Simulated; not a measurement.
# How long does PBE0 take for Si8NH16?

Si8NH16 has 25 atoms, and is taken here with a charge of +1 and with spin multiplicity 1. A run at the PBE0-D4/def2-TZVP level (423 basis functions) took 2.5 s, on one NVIDIA H100 GPU and 2 threads of an AMD EPYC 7R13 (Zen 3). Every run below took under ten seconds.

Neighbour distances: Si–Si 2.34 to 2.36 Å, Si–N 1.77 Å, Si–H 1.50 to 1.51 Å, N–H 1.03 Å. Single points, run with an electronic-structure code. Settings: def2-TZVP (423 functions); no search from other starts; density fitting. Hardware for each run: one NVIDIA H100 GPU and 2 threads of an AMD EPYC 7R13 (Zen 3).
- PBE-D4 (started from an earlier run): 2.2 s; energy −2378.90853 hartree, HOMO–LUMO gap 0.56 eV
- PBE0-D4: 2.5 s; energy −2379.13655 hartree, HOMO–LUMO gap 1.73 eV
- r²SCANh-D4 (started from an earlier run): 4.0 s; energy −2379.89747 hartree, HOMO–LUMO gap 1.08 eV

No ratio to PBE-D4 is drawn for PBE0-D4 or r²SCANh-D4, because of different settings or a start from an earlier run.

The PBE0-D4 run was launched with `dft run in.yaml --threads 2 --pin off --events-out ev --progress --plain --max-ram 22528MiB --backend cuda --devices 0, --max-vram 18GiB`.

Times are wall-clock times, each measured once on a host shared with other jobs, which makes it rough. Other jobs may have used the GPU too. The times of the program are those of a development build of December 2026. The results hold for the settings shown, and need not be converged.
